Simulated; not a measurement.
# The cost of calculations on IrF

IrF (SMILES [F][Ir]) has 2 atoms, and is taken here as neutral and with spin multiplicity 1. A geometry optimisation at the B2PLYP/def2-TZVPP level (87 basis functions) needed 52 s, on 2 threads of an Intel Xeon at 2.5 GHz (Skylake/Cascade Lake). Every run below took under a minute.

Neighbour distances at the start: Ir–F 1.84 Å. Geometry optimisations, computed with an electronic-structure code. Settings: def2-TZVPP (87 functions); core potential. Each run used 2 threads of an Intel Xeon at 2.5 GHz (Skylake/Cascade Lake).
- PBE-D4: 37 s; energy −204.05952 hartree, dipole 2.41 D
- r²SCAN-D4: 57 s; energy −204.09753 hartree, dipole 2.60 D
- B3LYP-D4: 25 s; energy −204.14713 hartree, dipole 3.11 D
- B2PLYP (1 frozen orbital): 52 s; energy −203.91065 hartree

No ratio to PBE-D4 is drawn for r²SCAN-D4, B3LYP-D4 or B2PLYP, because of possibly different numbers of steps.

The B2PLYP run was launched with `dft run input.yaml --threads 2 --pin off --max-ram 5120MiB --backend cpu --events-out ev --progress --plain --runs-dir out`.

Times are wall-clock times, each measured once on a host shared with other jobs, which makes it rough. The program was a development build of December 2026, and later builds may differ in speed. Unless noted, its times include a search for a lower state from other starts. The results hold for the settings shown, and need not be converged.
